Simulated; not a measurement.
# B3N4H6Br: results and run times by method

B3N4H6Br (SMILES NB1NBNB(Br)N1) has 14 atoms, and is taken here as neutral and with spin multiplicity 3, which need not be its ground state. A run at the PBE0/def2-SVPD level (229 basis functions) finished in 2.1 min, on 2 threads of an Arm Neoverse V2. Every run below took under five minutes.

Neighbour distances: B–Br 1.96 Å, B–N 1.41 to 1.45 Å, N–H 1.01 Å, B–H 1.21 Å. Single point, computed with an electronic-structure code. Settings: def2-SVPD (229 functions); unrestricted. PBE0 took 2.1 min on 2 threads of an Arm Neoverse V2. Result: energy −2870.31189 hartree.

Another geometry was used too. Neighbour distances: B–Br 1.90 Å, B–N 1.40 to 1.44 Å, N–H 1.00 to 1.01 Å, B–H 1.17 Å. Single point, computed with an electronic-structure code. Settings: def2-SVP (160 functions); unrestricted; no search from other starts. r²SCAN-D4 took 11 s on 2 threads of an Arm Neoverse V2. Result: energy −2870.75588 hartree.

The PBE0/def2-SVPD run was launched with `dft run input.yaml --threads 2 --pin off --max-ram 5220MiB --events-out events.jsonl --progress --plain --runs-dir runs`.

Times are wall-clock times, each measured once on a shared host, where other jobs can slow it. The times of the program are those of a development build of December 2026. Unless noted, its times include a search for a lower state from other starts. Results belong to these settings; their convergence is not shown here.
